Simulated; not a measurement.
# How long does CCSD(T) take for B2H3Cl?

B2H3Cl has 6 atoms, and is taken here as neutral and with spin multiplicity 1. A run at the CCSD(T)/def2-TZVPP level (146 basis functions) finished in 10 s, on 2 threads of an Intel Xeon 6975P-C (Granite Rapids). Every run below took under a minute.

Neighbour distances: B–Cl 1.76 Å, B–B 1.66 Å, Cl–H 1.40 Å, B–H 1.19 Å. Single points, computed with an electronic-structure code. Settings: def2-TZVPP (146 functions). Hardware for each run: 2 threads of an Intel Xeon 6975P-C (Granite Rapids).

| Method | Energy (hartree) | Correlation energy (hartree) | HOMO–LUMO gap (eV) | Wall time | Notes |
| --- | --- | --- | --- | --- | --- |
| PBE-D4 | −511.11482 | – | – | 1.1 s |  |
| r²SCAN-D4 | −511.30859 | – | – | 1.7 s |  |
| B3LYP-D4 | −511.40526 | – | – | 1.1 s |  |
| PBE0-D4 | −511.14809 | – | 2.47 | 1.3 s |  |
| ωB97M-V | −511.30558 | – | – | 3.3 s |  |
| CCSD(T) | −510.73711 | −0.50233 | – | 10 s | 7 frozen orbitals |

With matching settings and hardware, r²SCAN-D4 took about 1.4 times as long as PBE-D4, ωB97M-V about 2.9 times and CCSD(T) about 8.7 times.

The CCSD(T) run was launched with `dft run in.yaml --threads 2 --pin off --events-out ev --progress --plain --max-ram 4352MiB`.

Times are wall-clock times, each measured once on a host shared with other jobs, which makes it rough. The program was a development build of December 2026, and later builds may differ in speed. Unless noted, its times include a search for a lower state from other starts. Results belong to these settings; their convergence is not shown here.
